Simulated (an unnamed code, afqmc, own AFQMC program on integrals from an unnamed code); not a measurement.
# HSOF at 13 levels of theory: results, times and hardware

HSOF has 4 atoms, and is taken here as neutral and with spin multiplicity 1. A run at the CCSDT(Q)/cc-pVDZ level (51 basis functions) finished in 91 s in the unnamed code, on 1 thread of an Intel Xeon at 2.8 GHz.

Neighbour distances: S–O 1.58 Å, O–F 1.50 Å, S–H 1.36 Å. Single points, run with the unnamed code.

| Method | Basis | Energy (hartree) | Correlation energy (hartree) | Wall time | Hardware | Notes |
| --- | --- | --- | --- | --- | --- | --- |
| PBE | cc-pVDZ (51 functions) | −573.38540 | – | 1.2 s | 1 thread, Intel Xeon at 2.8 GHz | unrestricted |
| r²SCAN | cc-pVDZ (51 functions) | −573.61376 | – | 2.3 s | 1 thread, Intel Xeon at 2.8 GHz | unrestricted |
| HF | cc-pVDZ (51 functions) | −572.24321 | – | 1.3 s | 1 thread, Intel Xeon at 2.8 GHz | unrestricted |
| B3LYP | cc-pVDZ (51 functions) | −573.72910 | – | 1.8 s | 1 thread, Intel Xeon at 2.8 GHz | unrestricted |
| PBE0 | cc-pVDZ (51 functions) | −573.39902 | – | 1.8 s | 1 thread, Intel Xeon at 2.8 GHz | unrestricted |
| ωB97M-V | cc-pVDZ (51 functions) | −573.64244 | – | 6.5 s | 1 thread, Intel Xeon at 2.8 GHz | unrestricted |
| B2PLYP | cc-pVDZ (51 functions) | −573.43591 | – | 3.9 s | 1 thread, Intel Xeon at 2.8 GHz | 7 frozen orbitals; unrestricted |
| MP2 | cc-pVDZ (51 functions) | −572.75696 | −0.52202 | 0.63 s | 1 thread, Intel Xeon at 2.8 GHz | 7 frozen orbitals |
| RPA@PBE | cc-pVDZ (51 functions) | −573.00292 | −0.80826 | 1.7 s | 1 thread, Intel Xeon at 2.8 GHz | 7 frozen orbitals; unrestricted |
| CCSD(T) | cc-pVDZ (51 functions) | −572.79469 | −0.55148 | 6.0 s | 1 thread, Intel Xeon at 2.8 GHz | 7 frozen orbitals; unrestricted |
| CCSD(T) | def2-TZVPP (118 functions) | −573.05465 | −0.73001 | 1.9 s | 1 × NVIDIA H100 + 2 threads, AMD EPYC 7R13 (Zen 3) | 7 frozen orbitals |
| CCSDT | STO-3G (20 functions) | −565.65077 | −0.13882 | 0.88 s | 1 thread, Intel Xeon at 2.8 GHz | 7 frozen orbitals; also forces |
| CCSDT(Q) | cc-pVDZ (51 functions) | −572.79969 | −0.56474 | 91 s | 1 thread, Intel Xeon at 2.8 GHz | 7 frozen orbitals |

No ratio to PBE/cc-pVDZ is drawn for the higher levels, because of different hardware or settings or searches for a lower state. ⟨S²⟩ of the unrestricted determinant reaches 0.38, against 0.00 for a pure spin state. The T1 diagnostic reaches 0.055, so coupled cluster is less dependable here than usual.

The geometry is the same as above. Single point, run with afqmc (an in-house AFQMC program). Settings: cc-pVDZ (51 functions); unrestricted; 20 correlated electrons; integrals made beforehand. AFQMC/HF (phaseless, with the HF trial state; statistical error 3.34 millihartree) result: energy −572.80178 hartree.

The CCSDT(Q)/cc-pVDZ run was launched with `dft run in.yaml --threads 1 --pin off --events-out ev --progress --plain --max-ram 2393MiB`.

Times are wall-clock times, each measured once on a shared host, where other jobs can slow it. Other jobs may have used the GPU too. The times of the unnamed code are those of a development build of December 2026. Unless noted, its times include a search for a lower state from other starts. Results belong to these settings; their convergence is not shown here.
